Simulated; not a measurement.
# C2H5NaSi: results and run times by method

C2H5NaSi (SMILES C=[Si](C)[Na]) has 9 atoms, and is taken here as neutral and with spin multiplicity 1. A run at the CCSD(T)/def2-TZVP level (161 basis functions) finished in 37 s, on 2 threads of an Arm Neoverse V1. Every run below took under five minutes.

Neighbour distances at the start: Na–Si 2.72 Å, Si–C 1.75 to 1.93 Å, C–H 1.10 to 1.11 Å. Geometry optimisations, run with an electronic-structure code. Each one ran with 1 thread of an Arm Neoverse V2.

| Method | Basis | Energy (hartree) | Dipole (D) | Wall time |
| --- | --- | --- | --- | --- |
| PBE-D4 | def2-SVP (86 functions) | −530.38117 | 6.96 | 93 s |
| r²SCAN-D4 | def2-SVP (86 functions) | −530.64545 | 7.83 | 2.8 min |
| r²SCAN-D4 | def2-TZVP (161 functions) | −530.89524 | 7.95 | 4.4 min |

No ratio to PBE-D4/def2-SVP is drawn for r²SCAN-D4/def2-SVP or r²SCAN-D4/def2-TZVP, because of different settings or possibly different numbers of steps.

Another geometry was used too. Neighbour distances: Na–Si 2.73 Å, Si–C 1.74 to 1.91 Å, C–H 1.09 to 1.10 Å. Single point, computed with an electronic-structure code. Settings: def2-TZVP (161 functions). CCSD(T) (8 frozen orbitals) took 37 s on 2 threads of an Arm Neoverse V1. Result: energy −530.11157 hartree, correlation energy −0.69503 hartree.

The CCSD(T)/def2-TZVP run was launched with `dft run input.yaml --threads 2 --pin off --max-ram 4350MiB --events-out events.jsonl --progress --plain --runs-dir runs`.

Times are wall-clock times, each measured once on a shared host, where other jobs can slow it. The program was a development build of December 2026, and later builds may differ in speed. Unless noted, its times include a search for a lower state from other starts. Results belong to these settings; their convergence is not shown here.
